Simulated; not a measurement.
Timings for CH6BNTe: PBE, CCSD(T) and more

CH6BNTe (SMILES CB(N)[TeH]) has 10 atoms, and is taken here as neutral and with spin multiplicity 1. A run at the CCSD(T)/def2-TZVPP level (227 basis functions) took 66 s, on 4 threads of an Intel Xeon Platinum 8581C (Emerald Rapids).

Neighbour distances include: B–Te 2.19 Å, B–N 1.39 Å, B–C 1.57 Å, Te–H 1.66 Å. Single points, computed with an electronic-structure code. Settings: core potential. Hardware for each run: 4 threads of an Intel Xeon Platinum 8581C (Emerald Rapids).

Method     Basis                       Energy (hartree)  Correlation energy (hartree)  HOMO–LUMO gap (eV)  Dipole (D)  Wall time  Notes
PBE-D4     def2-TZVPP (227 functions)  −389.29069        –                             4.18                2.45        1.4 s      also forces
r²SCAN-D4  def2-TZVPP (227 functions)  −389.49367        –                             4.69                2.53        2.4 s      also forces
PBE0-D4    def2-TZVPP (227 functions)  −389.32791        –                             6.02                –           1.6 s
ωB97M-V    def2-TZVPP (227 functions)  −389.36819        –                             9.82                2.56        5.5 s      also forces
ωB97X-V    def2-TZVPP (227 functions)  −389.41013        –                             10.17               –           3.8 s
B2PLYP     def2-TZVPP (227 functions)  −389.17376        –                             –                   –           3.3 s      7 frozen orbitals
MP2        def2-QZVPP (433 functions)  −388.77771        −1.15547                      –                   –           12 s       7 frozen orbitals
CCSD(T)    def2-TZVPP (227 functions)  −388.61641        −1.00168                      –                   –           66 s       7 frozen orbitals

On like hardware and at like settings, r²SCAN-D4/def2-TZVPP took about 1.6 times as long as PBE-D4/def2-TZVPP, and ωB97M-V/def2-TZVPP about 3.8 times. No ratio to PBE-D4/def2-TZVPP is drawn for the other higher levels, since the runs differ in settings.

The CCSD(T)/def2-TZVPP run was launched with:
    dft run in.yaml --threads 4 --pin off --events-out ev --progress --plain --max-ram 10444MiB

Each time is the wall time of a single run on a shared host, where other jobs can slow it. The program was a development build of December 2026, and later builds may differ in speed. Unless noted, its times include a search for a lower state from other starts. Results belong to these settings; their convergence is not shown here.
